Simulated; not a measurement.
How long does CCSD(T) take for C3H5BrGaN?

C3H5BrGaN (SMILES [CH3][Ga]([Br])[CH2]C#N) has 11 atoms, and is taken here as neutral and with spin multiplicity 1. A run at the CCSD(T)/def2-SVP level (145 basis functions) finished in 2.5 min, on 2 threads of an AMD EPYC (Zen 3).

Neighbour distances include: Ga–Br 2.30 Å, Ga–C 1.95 to 1.99 Å, C–N 1.16 Å, C–C 1.44 Å. Single points, run with an electronic-structure code. Hardware for each run: 2 threads of an AMD EPYC (Zen 3).

Method   Basis                       Energy (hartree)  Correlation energy (hartree)  Wall time  Notes
MP2      def2-TZVPP (290 functions)  −4667.94546       −1.18007                      53 s       22 frozen orbitals
CCSD(T)  def2-SVP (145 functions)    −4667.06219       −1.05653                      2.5 min    22 frozen orbitals

No cost ratio is given, since the runs differ in settings.

Another geometry was used too. Neighbour distances include: Ga–Br 2.31 Å, Ga–C 2.04 to 2.09 Å, C–N 1.15 Å, C–C 1.42 Å. Single point, computed with an electronic-structure code. Settings: def2-SVP (145 functions); no search from other starts. r²SCAN-D4 took 11 s on 2 threads of an AMD EPYC (Zen 3). Result: energy −4670.33656 hartree, HOMO–LUMO gap 4.80 eV.

The CCSD(T)/def2-SVP run was launched with:
    dft run input.yaml --threads 2 --pin off --max-ram 5220MiB --events-out events.jsonl --progress --plain --runs-dir runs

Times are wall-clock times, each measured once on a shared host, where other jobs can slow it. The program was a development build of December 2026, and later builds may differ in speed. Unless noted, its times include a search for a lower state from other starts. Results belong to these settings; their convergence is not shown here.
